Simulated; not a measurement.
# Timings for C3H5Zn: r²SCAN, CCSD(T) and more

C3H5Zn (SMILES C=[C](C)[Zn]) has 9 atoms, and is taken here as neutral and with spin multiplicity 2. A run at the CCSD(T)/def2-SVP level (98 basis functions) took 62 s, on 2 threads of an Intel Xeon at 2.5 GHz (Skylake/Cascade Lake).

Neighbour distances: Zn–C 2.02 Å, C–C 1.34 to 1.50 Å, C–H 1.10 Å. Single points, run with an electronic-structure code. Settings: unrestricted. Each one ran with 2 threads of an Intel Xeon at 2.5 GHz (Skylake/Cascade Lake).

| Method | Basis | Energy (hartree) | Correlation energy (hartree) | Wall time | Notes |
| --- | --- | --- | --- | --- | --- |
| MP2 | def2-TZVPP (227 functions) | −1895.61077 | −1.31282 | 30 s | 8 frozen orbitals |
| CCSD(T) | def2-SVP (98 functions) | −1894.72502 | −0.80215 | 62 s | 8 frozen orbitals |

No ratio is drawn from the two times, since the runs differ in settings.

Another geometry was used too. Neighbour distances: Zn–C 2.18 Å, C–C 1.32 to 1.50 Å, C–H 1.08 to 1.09 Å. Single point, run with an electronic-structure code. Settings: def2-SVP (98 functions); unrestricted; no search from other starts. r²SCAN-D4 took 5.4 s on 2 threads of an Intel Xeon at 2.5 GHz (Skylake/Cascade Lake). Result: energy −1896.20555 hartree.

The CCSD(T)/def2-SVP run was launched with `dft run input.yaml --threads 2 --pin off --max-ram 4350MiB --events-out events.jsonl --progress --plain --runs-dir runs`.

Each time is the wall time of a single run on a shared host, where other jobs can slow it. The times of the program are those of a development build of December 2026. Unless noted, its times include a search for a lower state from other starts. Results belong to these settings; their convergence is not shown here.
